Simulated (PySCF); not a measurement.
# C3H13AsGeSi at 2 levels of theory: results, times and hardware

C3H13AsGeSi (SMILES C[CH2][GeH]([AsH2])[CH2][SiH3]) has 19 atoms, and is taken here as neutral and with spin multiplicity 1. A TDDFT calculation at the B3LYP/def2-SVPD level (264 basis functions) needed 1.9 min in PySCF, on 1 thread of an Intel Xeon at 2.5 GHz. Every run below took under five minutes.

Neighbour distances include: Ge–As 2.43 Å, Ge–C 1.96 to 1.97 Å, Si–C 1.88 Å, C–C 1.52 Å. TDDFT calculation with polarisability, computed with PySCF 2.14.0 (with in-house routines). Settings: def2-SVPD (264 functions); density fitting; continuum solvent, dichloromethane. B3LYP (6 singlets) took 1.9 min on 1 thread of an Intel Xeon at 2.5 GHz. Result: lowest singlet excitation 6.04 eV, HOMO–LUMO gap 6.86 eV.

The geometry is the same as above. NMR calculation, run with PySCF 2.14.0 (with in-house routines). Settings: pcSseg-1 (222 functions); density fitting; continuum solvent, dichloromethane. PBE0 took 2.1 min on 1 thread of an Intel Xeon at 2.5 GHz. Result: mean C shielding 180.2 ppm, mean H shielding 29.25 ppm, HOMO–LUMO gap 7.64 eV.

Each time is the wall time of a single run on a shared host, where other jobs can slow it. Results belong to these settings; their convergence is not shown here.
